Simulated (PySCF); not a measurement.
# How long does PBE0 take for C6H8OS?

C6H8OS (SMILES COCc1cccs1) has 16 atoms, and is taken here as neutral and with spin multiplicity 1. An NMR calculation at the PBE0/pcSseg-1 level (183 basis functions) took 23 s in PySCF, on 1 thread of an Arm Neoverse V2. Every run below took under a minute.

Neighbour distances: C–S 1.72 to 1.73 Å, C–O 1.41 Å, C–C 1.36 to 1.50 Å, C–H 1.07 to 1.10 Å. NMR calculations, computed with PySCF 2.14.0 (with in-house routines). Settings: pcSseg-1 (183 functions); density fitting. Each run used 1 thread of an Arm Neoverse V2.

| Method | Mean C shielding (ppm) | Mean H shielding (ppm) | HOMO–LUMO gap (eV) | Wall time | Notes |
| --- | --- | --- | --- | --- | --- |
| LC-ωPBE | 74.4 | 26.69 | 11.01 | 39 s |  |
| PBE0 | 73.7 | 26.62 | 6.30 | 23 s | also field gradients |

No ratio is drawn from the two times, since the runs differ in settings.

Times are wall-clock times, each measured once on a shared host, where other jobs can slow it. Results belong to these settings; their convergence is not shown here.
